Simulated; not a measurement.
# CuAlSO: results and run times by method

CuAlSO (SMILES [S-][Al+][O][Cu]) has 4 atoms, and is taken here as neutral and with spin multiplicity 1. A run at the CCSD(T)/def2-TZVP level (150 basis functions) took 96 s, on 1 thread of an Arm Neoverse V1. Every run below took under five minutes.

Neighbour distances: Cu–O 1.80 Å, Al–S 2.02 Å, Al–O 1.67 Å. Single points, run with an electronic-structure code. Each one ran with 1 thread of an Arm Neoverse V1.

| Method | Basis | Energy (hartree) | Correlation energy (hartree) | HOMO–LUMO gap (eV) | Dipole (D) | Wall time | Notes |
| --- | --- | --- | --- | --- | --- | --- | --- |
| PBE0 | def2-TZVPD (177 functions) | −2355.92080 | – | 2.83 | 9.07 | 12 s | also forces |
| CCSD(T) | def2-TZVP (150 functions) | −2354.47701 | −1.09480 | – | – | 96 s | 16 frozen orbitals |

No ratio is drawn from the two times, since the runs differ in settings.

Another geometry was used too. Neighbour distances: Cu–O 1.74 Å, Al–S 2.07 Å, Al–O 1.63 Å. Single point, computed with an electronic-structure code. Settings: def2-SVP (81 functions); no search from other starts. r²SCAN-D4 took 2.6 s on 1 thread of an Arm Neoverse V1. Result: energy −2355.83121 hartree.

The CCSD(T)/def2-TZVP run was launched with `dft run input.yaml --threads 1 --pin off --max-ram 2610MiB --events-out events.jsonl --progress --plain --runs-dir runs`.

Each time is the wall time of a single run on a host shared with other jobs, which makes it rough. The times of the program are those of a development build of December 2026. Unless noted, its times include a search for a lower state from other starts. The results hold for the settings shown, and need not be converged.
